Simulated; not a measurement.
What PBE and r²SCAN cost for BeS2

The system is a crystal of composition BeS2. A run at the r²SCAN level (12 atoms, 6×6×6 k mesh) finished in 24 s, on 1 thread of an Intel Xeon at 2.7 GHz. Every run below took under a minute.

Starting cell: 12 atoms, space group Pa-3, edges of 5.920 Å, angles of 90°, 17.29 Å³ per atom. Relaxation of cell and atoms, run with an electronic-structure code. Settings: plane waves to 420 eV with PAW; a 3×3×3 k mesh; no spin polarisation. PBE took 18 s on 1 thread of an Intel Xeon at 2.7 GHz. Result: relaxed volume 14.23 Å³/atom, gap 1.50 eV.

Another cell: 12 atoms, space group Pa-3, edges of 5.544 Å, angles of 90°, 14.20 Å³ per atom. Single point with forces and stress, run with an electronic-structure code. Settings: plane waves to 500 eV with PAW; a 6×6×6 k mesh; no spin polarisation. r²SCAN took 24 s on 1 thread of an Intel Xeon at 2.7 GHz. Result: gap 1.77 eV, pressure −0.4 GPa, largest force 0.265 eV/Å.

The r²SCAN run was launched with:
    dft run input.yaml --threads 1 --pin off --max-ram 2560MiB --backend cpu --events-out ev --progress --plain --runs-dir out

Each time is the wall time of a single run on a host shared with other jobs, which makes it rough. The program was a development build of December 2026, and later builds may differ in speed. Gaps are read on the k mesh, which can miss the band edges. Results belong to these settings; their convergence is not shown here.
